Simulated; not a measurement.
# What PBE and r²SCAN cost for Pt3Pd

The system is a crystal of composition Pt3Pd. A relaxation of cell and atoms at the r²SCAN level (4 atoms, 12×12×12 k mesh) needed 1.8 min, on 1 thread of an Arm Neoverse V2. Every run below took under five minutes.

Starting cell: 4 atoms, space group Pm-3m, edges of 3.921 Å, angles of 90°, 15.07 Å³ per atom. Relaxations of cell and atoms, run with an electronic-structure code. Settings: no spin polarisation.

| Method | Basis | k mesh | Relaxed volume (Å³/atom) | Gap (eV) | Wall time | Hardware | Notes |
| --- | --- | --- | --- | --- | --- | --- | --- |
| PBE | PAW, 420 eV | 4×4×4 | 15.53 | none | 9.8 s | 1 thread, Arm Neoverse V1 |  |
| r²SCAN | PAW, 500 eV | 12×12×12 | 15.16 | none | 1.8 min | 1 thread, Arm Neoverse V2 | also fields on a grid |

No ratio is drawn from the two times, since the runs differ in hardware and settings.

The r²SCAN run was launched with `dft run input.yaml --threads 1 --pin off --max-ram 3072MiB --backend cpu --events-out ev --progress --plain --runs-dir out`.

Each time is the wall time of a single run on a host shared with other jobs, which makes it rough. The times of the program are those of a development build of December 2026. Results belong to these settings; their convergence is not shown here.
